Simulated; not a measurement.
# How long does r²SCAN take for C2H3Ge?

C2H3Ge (SMILES [CH]1=[CH][GeH]1) has 6 atoms, and is taken here as neutral and with spin multiplicity 2. A run at the r²SCAN-D4/def2-SVP level (75 basis functions) took 3.9 s, on 1 thread of an Arm Neoverse V2. Every run below took under ten seconds.

Neighbour distances: Ge–C 2.20 Å, C–C 1.26 Å, Ge–H 1.64 Å, C–H 1.06 Å. Single points, computed with an electronic-structure code. Settings: unrestricted. Each one ran with 1 thread of an Arm Neoverse V2.
- r²SCAN-D4 (def2-SVP, 75 functions; no search from other starts): 3.9 s; energy −2154.50038 hartree
- HF (STO-3G, 31 functions): 0.78 s; energy −2128.08732 hartree

No ratio is drawn from the two times, since the runs differ in settings.

The r²SCAN-D4/def2-SVP run was launched with `dft run input.yaml --threads 1 --pin off --max-ram 2610MiB --events-out events.jsonl --progress --plain --runs-dir runs`.

Each time is the wall time of a single run on a shared host, where other jobs can slow it. The times of the program are those of a development build of December 2026. Unless noted, its times include a search for a lower state from other starts. Results belong to these settings; their convergence is not shown here.
